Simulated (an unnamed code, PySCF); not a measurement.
# C4H7B at 13 levels of theory: results, times and hardware

C4H7B has 12 atoms, and is taken here as neutral and with spin multiplicity 1. A run at the CCSD(T)/def2-TZVPP level (253 basis functions) finished in 7.0 min in the unnamed code, on 4 threads of an Arm Neoverse V1, building on an earlier run.

Neighbour distances: C–C 1.22 Å, B–C 1.53 to 1.57 Å, C–H 1.08 to 1.11 Å. Single points, computed with the unnamed code. Settings: no search from other starts; started from an earlier run. Hardware for each run: 4 threads of an Arm Neoverse V1.

| Method | Basis | Energy (hartree) | Correlation energy (hartree) | HOMO–LUMO gap (eV) | Wall time | Notes |
| --- | --- | --- | --- | --- | --- | --- |
| PBE-D4 | def2-TZVP (197 functions) | −181.24841 | – | 4.14 | 1.6 s |  |
| B97M-V | def2-TZVP (197 functions) | −181.52383 | – | 4.75 | 7.5 s |  |
| r²SCAN-D4 | def2-TZVP (197 functions) | −181.38914 | – | 4.65 | 3.2 s |  |
| B3LYP-D4 | def2-TZVP (197 functions) | −181.53332 | – | 5.89 | 2.2 s |  |
| BHLYP-D4 | def2-TZVP (197 functions) | −181.40255 | – | 8.48 | 2.3 s |  |
| r²SCAN0-D4 | def2-TZVP (197 functions) | −181.37187 | – | 6.62 | 3.4 s |  |
| B2PLYP | def2-TZVP (197 functions) | −181.32912 | – | – | 3.9 s | 5 frozen orbitals |
| MP2 | def2-TZVP (197 functions) | −180.98998 | −0.73306 | – | 2.1 s | 5 frozen orbitals |
| RPA@PBE | def2-TZVP (197 functions) | −181.43821 | −1.22525 | – | 3.8 s | 5 frozen orbitals |
| CCSD(T) | def2-TZVPP (253 functions) | −181.08821 | −0.82899 | – | 7.0 min | 5 frozen orbitals |

No ratio to PBE-D4/def2-TZVP is drawn for the higher levels, because of different settings or a start from an earlier run.

Another geometry was used too. Neighbour distances: C–C 1.21 Å, B–C 1.53 to 1.56 Å, C–H 1.07 to 1.10 Å. Single points with forces, run with PySCF 2.14.0. Each run used 1 thread of an Intel Xeon at 2.5 GHz (Skylake/Cascade Lake).

| Method | Basis | Energy (hartree) | Correlation energy (hartree) | HOMO–LUMO gap (eV) | Dipole (D) | Notes |
| --- | --- | --- | --- | --- | --- | --- |
| PBE | 6-311G** (132 functions) | −181.22126 | – | 4.18 | 0.07 |  |
| HF | def2-SVP (105 functions) | −180.06166 | – | 13.00 | 0.10 |  |
| PBE0 | def2-SVP (105 functions) | −181.07336 | – | 6.39 | 0.02 |  |
| MP2 | def2-SVP (105 functions) | −180.67805 | −0.61639 | – | – | 5 frozen orbitals |

The CCSD(T)/def2-TZVPP run was launched with `dft run in.yaml --threads 4 --pin off --events-out ev --progress --plain --max-ram 3916MiB`.

Each time is the wall time of a single run on a shared host, where other jobs can slow it. The unnamed code was a development build of December 2026, and later builds may differ in speed. The results hold for the settings shown, and need not be converged.
